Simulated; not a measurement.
# The cost of calculations on CHBrFSi

CHBrFSi has 5 atoms, and is taken here with a charge of +1 and with spin multiplicity 1. A run at the r²SCAN-D4/def2-SVP level (83 basis functions) took 5.4 s, on 1 thread of an Intel Xeon at 2.5 GHz (Skylake/Cascade Lake).

Neighbour distances: C–Br 1.76 Å, Si–F 1.58 Å, C–H 1.15 Å. No bond of normal length joins CHBr and SiF, which come within 2.09 Å. Single points, computed with an electronic-structure code. Each one ran with 1 thread of an Intel Xeon at 2.5 GHz (Skylake/Cascade Lake).

| Method | Basis | Energy (hartree) | HOMO–LUMO gap (eV) | Wall time | Notes |
| --- | --- | --- | --- | --- | --- |
| r²SCAN-D4 | def2-SVP (83 functions) | −3001.14600 | 1.32 | 5.4 s | no search from other starts |
| HF | STO-3G (38 functions) | −2965.92042 | – | 1.3 s |  |

No cost ratio is given, since the runs differ in settings. A busy host probably lengthened the run of r²SCAN-D4/def2-SVP.

The r²SCAN-D4/def2-SVP run was launched with `dft run input.yaml --threads 1 --pin off --max-ram 2610MiB --events-out events.jsonl --progress --plain --runs-dir runs`.

Times are wall-clock times, each measured once on a host shared with other jobs, which makes it rough. The times of the program are those of a development build of December 2026. Unless noted, its times include a search for a lower state from other starts. The results hold for the settings shown, and need not be converged.
